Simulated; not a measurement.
# The cost of calculations on Si62N2

The system is a supercell of composition Si62N2. A relaxation of the atoms at the r²SCAN level (64 atoms, 2×2×2 shifted k mesh) finished in 5.8 min, on 8 threads of an Intel Xeon Platinum 8488C (Sapphire Rapids). Every run below took under ten minutes.

Starting cell: 64 atoms, edges of 10.888 Å, angles of 90°, 20.17 Å³ per atom. Relaxation of the atoms, computed with an electronic-structure code. Settings: plane waves to 500 eV with PAW; a 2×2×2 shifted k mesh; no spin polarisation. r²SCAN took 5.8 min on 8 threads of an Intel Xeon Platinum 8488C (Sapphire Rapids). Result: gap 0.73 eV.

Another structure of this composition, at the start: 64 atoms, edges of 10.939 Å, angles of 90°, 20.46 Å³ per atom. Relaxation of the atoms, computed with an electronic-structure code. Settings: plane waves to 420 eV with PAW; a 2×2×2 shifted k mesh; no spin polarisation. PBE took 2.4 min on 8 threads of an Intel Xeon Platinum 8488C (Sapphire Rapids). Result: gap 0.55 eV.

The r²SCAN run was launched with `dft run input.yaml --threads 8 --pin off --max-ram 20480MiB --backend cpu --events-out ev --progress --plain --runs-dir out`.

Each time is the wall time of a single run on a shared host, where other jobs can slow it. The program was a development build of December 2026, and later builds may differ in speed. Gaps lie between the cell's highest filled and lowest empty level on the k mesh. Results belong to these settings; their convergence is not shown here.
